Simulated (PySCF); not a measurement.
# What OLYP and PBE0 cost for C4H3FN2Se

C4H3FN2Se (SMILES Fc1cnncc1[SeH]) has 11 atoms, and is taken here as neutral and with spin multiplicity 1. An NMR calculation at the PBE0/pcSseg-1 level (175 basis functions) needed 22 s in PySCF, on 1 thread of an AMD EPYC 7B13 (Zen 3). Every run below took under a minute.

Neighbour distances include: C–Se 1.90 Å, C–F 1.35 Å, N–N 1.30 Å, C–N 1.31 to 1.32 Å. NMR calculation, computed with PySCF 2.14.0 (with in-house routines). Settings: pcSseg-1 (175 functions); density fitting. PBE0 took 22 s on 1 thread of an AMD EPYC 7B13 (Zen 3). Result: mean C shielding 36.3 ppm, mean H shielding 24.00 ppm, HOMO–LUMO gap 5.43 eV.

Another geometry was used too. Neighbour distances include: C–Se 1.88 Å, C–F 1.34 Å, N–N 1.32 Å, C–N 1.32 Å. NMR calculation, run with PySCF 2.14.0 (with in-house routines). Settings: pcSseg-1 (175 functions); density fitting; continuum solvent, acetone. OLYP took 20 s on 1 thread of an AMD EPYC 7B13 (Zen 3). Result: mean C shielding 38.5 ppm, mean H shielding 24.00 ppm, HOMO–LUMO gap 3.39 eV.

Each time is the wall time of a single run on a shared host, where other jobs can slow it. Results belong to these settings; their convergence is not shown here.
